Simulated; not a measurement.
# How long does CCSD(T) take for C3H6O2?

C3H6O2 (SMILES OC1CC1O) has 11 atoms, and is taken here as neutral and with spin multiplicity 1. A run at the CCSD(T)/def2-TZVPP level (239 basis functions) finished in 68 s, on 4 threads of an Intel Xeon Platinum 8488C (Sapphire Rapids). Every run below took under five minutes.

Neighbour distances: C–O 1.38 to 1.40 Å, C–C 1.49 to 1.50 Å, O–H 0.96 to 0.97 Å, C–H 1.08 to 1.09 Å. Single points, run with an electronic-structure code. Each one ran with 4 threads of an Intel Xeon Platinum 8488C (Sapphire Rapids).

| Method | Basis | Energy (hartree) | Correlation energy (hartree) | HOMO–LUMO gap (eV) | Dipole (D) | Wall time | Notes |
| --- | --- | --- | --- | --- | --- | --- | --- |
| PBE-D4 | def2-TZVPP (239 functions) | −268.13193 | – | 5.51 | 2.50 | 1.5 s | also forces |
| r²SCAN-D4 | def2-TZVPP (239 functions) | −268.29510 | – | 6.49 | 2.56 | 2.6 s | also forces |
| PBE0-D4 | def2-TZVPP (239 functions) | −268.14565 | – | 7.91 | – | 1.6 s |  |
| ωB97M-V | def2-TZVPP (239 functions) | −268.33874 | – | 11.72 | 2.63 | 5.5 s | also forces |
| ωB97X-V | def2-TZVPP (239 functions) | −268.35750 | – | 12.28 | – | 3.9 s |  |
| B2PLYP | def2-TZVPP (239 functions) | −268.23093 | – | – | – | 3.1 s | 5 frozen orbitals |
| MP2 | def2-QZVPP (465 functions) | −267.94148 | −1.05101 | – | – | 15 s | 5 frozen orbitals |
| CCSD(T) | def2-TZVPP (239 functions) | −267.92447 | −1.04631 | – | – | 68 s | 5 frozen orbitals |

At the same numerical settings on the same kind of machine, r²SCAN-D4/def2-TZVPP took about 1.7 times as long as PBE-D4/def2-TZVPP, and ωB97M-V/def2-TZVPP about 3.7 times. No ratio to PBE-D4/def2-TZVPP is drawn for the other higher levels, since the runs differ in settings.

The CCSD(T)/def2-TZVPP run was launched with `dft run in.yaml --threads 4 --pin off --events-out ev --progress --plain --max-ram 10444MiB`.

Times are wall-clock times, each measured once on a shared host, where other jobs can slow it. The program was a development build of December 2026, and later builds may differ in speed. Unless noted, its times include a search for a lower state from other starts. Results belong to these settings; their convergence is not shown here.
